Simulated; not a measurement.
# Al2Sn2H6: results and run times by method

Al2Sn2H6 has 10 atoms, and is taken here as neutral and with spin multiplicity 1. A run at the CCSD(T)/def2-SVP level (118 basis functions) took 19 s, on 2 threads of an Arm Neoverse V1.

Neighbour distances include: Sn–Sn 3.09 Å, Al–Sn 2.67 to 2.93 Å, Al–Al 2.63 Å, Sn–H 1.87 to 2.11 Å. Single points, run with an electronic-structure code. Settings: core potential. Each one ran with 2 threads of an Arm Neoverse V1.

| Method | Basis | Energy (hartree) | Correlation energy (hartree) | HOMO–LUMO gap (eV) | Dipole (D) | Wall time | Notes |
| --- | --- | --- | --- | --- | --- | --- | --- |
| PBE0 | def2-TZVPD (252 functions) | −916.88586 | – | 3.90 | 1.34 | 17 s | also forces |
| MP2 | def2-TZVPP (268 functions) | −914.88041 | −0.84390 | – | – | 14 s | 18 frozen orbitals |
| CCSD(T) | def2-SVP (118 functions) | −914.29425 | −0.44517 | – | – | 19 s | 18 frozen orbitals |

No ratio to PBE0/def2-TZVPD is drawn for MP2/def2-TZVPP or CCSD(T)/def2-SVP, since the runs differ in settings.

The CCSD(T)/def2-SVP run was launched with `dft run input.yaml --threads 2 --pin off --max-ram 4350MiB --events-out events.jsonl --progress --plain --runs-dir runs`.

Each time is the wall time of a single run on a shared host, where other jobs can slow it. The program was a development build of December 2026, and later builds may differ in speed. Unless noted, its times include a search for a lower state from other starts. The results hold for the settings shown, and need not be converged.
